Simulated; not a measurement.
# Timings for Si2H3O: PBE, CCSD(T) and more

Si2H3O has 6 atoms, and is taken here with a charge of +1 and with spin multiplicity 1. A run at the CCSD(T)/def2-TZVPP level (157 basis functions) took 18 s, on 2 threads of an Intel Xeon Platinum 8259CL (Cascade Lake).

Neighbour distances: Si–Si 2.21 Å, Si–O 1.73 to 2.04 Å, Si–H 1.48 to 1.74 Å, O–H 0.97 Å. Single points, computed with an electronic-structure code. Settings: def2-TZVPP (157 functions). Each one ran with 2 threads of an Intel Xeon Platinum 8259CL (Cascade Lake).
- PBE-D4: 2.7 s; energy −655.37120 hartree
- r²SCAN-D4: 4.1 s; energy −655.64550 hartree
- B3LYP-D4: 3.3 s; energy −655.78656 hartree
- PBE0-D4: 3.3 s; energy −655.41625 hartree, HOMO–LUMO gap 5.05 eV
- ωB97M-V: 8.5 s; energy −655.67808 hartree
- CCSD(T) (11 frozen orbitals): 18 s; energy −654.71369 hartree, correlation energy −0.50330 hartree

With matching settings and hardware, ωB97M-V took about 2.1 times as long as r²SCAN-D4, and CCSD(T) about 4.3 times. No ratio to r²SCAN-D4 is drawn for PBE0-D4, because of possibly different loads on the hosts.

The CCSD(T) run was launched with `dft run in.yaml --threads 2 --pin off --events-out ev --progress --plain --max-ram 4352MiB`.

Each time is the wall time of a single run on a host shared with other jobs, which makes it rough. The times of the program are those of a development build of December 2026. Unless noted, its times include a search for a lower state from other starts. Results belong to these settings; their convergence is not shown here.
